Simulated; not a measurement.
SiH3Te at 6 levels of theory: results, times and hardware

SiH3Te has 5 atoms, and is taken here with a charge of +1 and with spin multiplicity 1. A run at the CCSD(T)/def2-TZVPP level (134 basis functions) needed 15 s, on 2 threads of an Arm Neoverse V1. Every run below took under a minute.

Neighbour distances: Si–Te 2.21 Å, Si–H 1.48 Å, H–H 0.76 Å. No bond of normal length joins SiHTe and H2, which come within 2.24 Å. Single points, run with an electronic-structure code. Settings: def2-TZVPP (134 functions); core potential. Each one ran with 2 threads of an Arm Neoverse V1.

Method     Energy (hartree)  Correlation energy (hartree)  HOMO–LUMO gap (eV)  Wall time  Notes
PBE-D4     −558.83145        –                             –                   1.1 s
r²SCAN-D4  −559.05937        –                             –                   2.3 s
B3LYP-D4   −559.10224        –                             –                   1.4 s
PBE0-D4    −558.86905        –                             4.47                1.4 s
ωB97M-V    −558.91778        –                             –                   6.0 s
CCSD(T)    −557.95476        −0.60206                      –                   15 s       9 frozen orbitals

With matching settings and hardware, r²SCAN-D4 took about 2.1 times as long as PBE-D4, ωB97M-V about 5.5 times and CCSD(T) about 14 times.

The CCSD(T) run was launched with:
    dft run in.yaml --threads 2 --pin off --events-out ev --progress --plain --max-ram 4352MiB

Each time is the wall time of a single run on a shared host, where other jobs can slow it. The program was a development build of December 2026, and later builds may differ in speed. Unless noted, its times include a search for a lower state from other starts. The results hold for the settings shown, and need not be converged.
